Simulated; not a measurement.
# What r²SCAN and PBE0 cost for CH3BFGa

CH3BFGa (SMILES FB[CH2][Ga]) has 7 atoms, and is taken here as neutral and with spin multiplicity 3, which need not be its ground state. A run at the PBE0/def2-TZVPD level (195 basis functions) needed 23 s, on 2 threads of an Arm Neoverse V1. Every run below took under a minute.

Neighbour distances include: Ga–C 2.08 Å, B–F 1.34 Å, B–C 1.52 Å, C–H 1.10 to 1.11 Å. Single point, computed with an electronic-structure code. Settings: def2-TZVPD (195 functions); unrestricted. PBE0 took 23 s on 2 threads of an Arm Neoverse V1. Result: energy −2089.05573 hartree.

Another geometry was used too. Neighbour distances include: Ga–C 2.07 Å, B–F 1.35 Å, B–C 1.52 Å, C–H 1.10 to 1.11 Å. Single point, run with an electronic-structure code. Settings: def2-SVP (89 functions); unrestricted; no search from other starts. r²SCAN-D4 took 4.5 s on 2 threads of an Arm Neoverse V1. Result: energy −2088.95622 hartree.

The PBE0/def2-TZVPD run was launched with `dft run input.yaml --threads 2 --pin off --max-ram 4350MiB --events-out events.jsonl --progress --plain --runs-dir runs`.

Each time is the wall time of a single run on a shared host, where other jobs can slow it. The times of the program are those of a development build of December 2026. Unless noted, its times include a search for a lower state from other starts. Results belong to these settings; their convergence is not shown here.
